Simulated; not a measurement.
# How long does CCSD(T) take for CH3SSi?

CH3SSi has 6 atoms, and is taken here with a charge of −1 and with spin multiplicity 1. A run at the CCSD(T)/def2-TZVPPD level (187 basis functions) took 34 s, on 2 threads of an Arm Neoverse V2.

Neighbour distances: C–S 1.74 Å, Si–C 1.86 Å, Si–H 1.55 Å, C–H 1.09 to 1.22 Å. Single points, run with an electronic-structure code. Settings: def2-TZVPPD (187 functions). Each one ran with 2 threads of an Arm Neoverse V2.
- PBE-D4: 2.0 s; energy −727.23634 hartree
- r²SCAN-D4: 4.6 s; energy −727.52033 hartree
- B3LYP-D4: 3.1 s; energy −727.65098 hartree
- PBE0-D4: 3.0 s; energy −727.29210 hartree, HOMO–LUMO gap 3.09 eV
- ωB97M-V: 9.5 s; energy −727.53321 hartree
- CCSD(T) (11 frozen orbitals): 34 s; energy −726.58807 hartree, correlation energy −0.54126 hartree

With matching settings and hardware, r²SCAN-D4 took about 2.2 times as long as PBE-D4, ωB97M-V about 4.6 times and CCSD(T) about 17 times.

The CCSD(T) run was launched with `dft run in.yaml --threads 2 --pin off --events-out ev --progress --plain --max-ram 4352MiB`.

Times are wall-clock times, each measured once on a host shared with other jobs, which makes it rough. The times of the program are those of a development build of December 2026. Unless noted, its times include a search for a lower state from other starts. Results belong to these settings; their convergence is not shown here.
